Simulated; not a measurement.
# Timings for In2SiH4Cl: HF and r²SCAN

In2SiH4Cl has 8 atoms, and is taken here with a charge of +1 and with spin multiplicity 1. A run at the r²SCAN-D4/def2-SVP level (108 basis functions) finished in 1.8 s, on 2 threads of an Intel Xeon Platinum 8488C (Sapphire Rapids). Every run below took under ten seconds.

Neighbour distances: In–Cl 2.77 Å, In–Si 2.99 Å, Cl–H 1.28 Å, Si–H 1.51 Å. No bond of normal length joins InHCl, InSiH2 and H, which come within 2.44 Å. Single points, computed with an electronic-structure code. Each run used 2 threads of an Intel Xeon Platinum 8488C (Sapphire Rapids).

| Method | Basis | Energy (hartree) | HOMO–LUMO gap (eV) | Wall time | Notes |
| --- | --- | --- | --- | --- | --- |
| r²SCAN-D4 | def2-SVP (108 functions) | −1131.94458 | 2.54 | 1.8 s | no search from other starts; core potential |
| HF | STO-3G (76 functions) | −12107.94457 | – | 1.5 s |  |

No cost ratio is given, since the runs differ in settings.

The r²SCAN-D4/def2-SVP run was launched with `dft run input.yaml --threads 2 --pin off --max-ram 4350MiB --events-out events.jsonl --progress --plain --runs-dir runs`.

Each time is the wall time of a single run on a host shared with other jobs, which makes it rough. The times of the program are those of a development build of December 2026. Unless noted, its times include a search for a lower state from other starts. The results hold for the settings shown, and need not be converged.
